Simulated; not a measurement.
# How long does ωB97X-V take for SiH4SO?

SiH4SO (SMILES O[SiH2]S) has 7 atoms, and is taken here as neutral and with spin multiplicity 3, which need not be its ground state. A run at the ωB97X-V/aug-cc-pVDZ level (113 basis functions) finished in 34 s, on 2 threads of an AMD EPYC 7571. Every run below took under a minute.

Neighbour distances include: Si–S 2.13 Å, Si–O 1.64 Å, S–H 1.34 Å, Si–H 1.48 Å. Single points with forces, run with an electronic-structure code. Settings: unrestricted. Hardware for each run: 2 threads of an AMD EPYC 7571.

| Method | Basis | Energy (hartree) | Dipole (D) | Wall time |
| --- | --- | --- | --- | --- |
| B3LYP5 | 6-31++G** (86 functions) | −765.02308 | 2.38 | 14 s |
| ωB97X-V | aug-cc-pVDZ (113 functions) | −765.03572 | 2.94 | 34 s |

No ratio is drawn from the two times, since the runs differ in settings.

The ωB97X-V/aug-cc-pVDZ run was launched with `dft run in.yaml --threads 2 --pin off --events-out ev --progress --plain --max-ram 4352MiB`.

Times are wall-clock times, each measured once on a host shared with other jobs, which makes it rough. The times of the program are those of a development build of December 2026. Unless noted, its times include a search for a lower state from other starts. The results hold for the settings shown, and need not be converged.
